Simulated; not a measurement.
# Ge2Br3: results and run times by method

Ge2Br3 has 5 atoms, and is taken here as neutral and with spin multiplicity 2. A run at the RPA@PBE/def2-TZVP level (240 basis functions) took 22 s, on 4 threads of an Arm Neoverse N1, building on an earlier run. Every run below took under a minute.

Neighbour distances: Ge–Br 2.35 to 2.60 Å, Ge–Ge 2.68 Å. Single points, run with an electronic-structure code. Settings: def2-TZVP (240 functions); unrestricted; no search from other starts; started from an earlier run. Each one ran with 4 threads of an Arm Neoverse N1.

| Method | Energy (hartree) | Correlation energy (hartree) | Dipole (D) | Wall time | Notes |
| --- | --- | --- | --- | --- | --- |
| PBE-D4 | −11874.85304 | – | 0.64 | 14 s | also forces |
| r²SCAN-D4 | −11876.55903 | – | – | 29 s |  |
| LC-ωPBE | −11874.96615 | – | – | 21 s |  |
| PBE0-D4 | −11875.21244 | – | – | 30 s |  |
| MP2 | −11869.39027 | −1.27073 | – | 38 s | 45 frozen orbitals |
| RPA@PBE | −11869.90718 | −1.89280 | – | 22 s | 45 frozen orbitals |

No ratio to PBE-D4 is drawn for the higher levels, since the runs differ in settings.

The RPA@PBE run was launched with `dft run in.yaml --threads 4 --pin off --events-out ev --progress --plain --max-ram 4787MiB`.

Times are wall-clock times, each measured once on a host shared with other jobs, which makes it rough. The times of the program are those of a development build of December 2026. The results hold for the settings shown, and need not be converged.
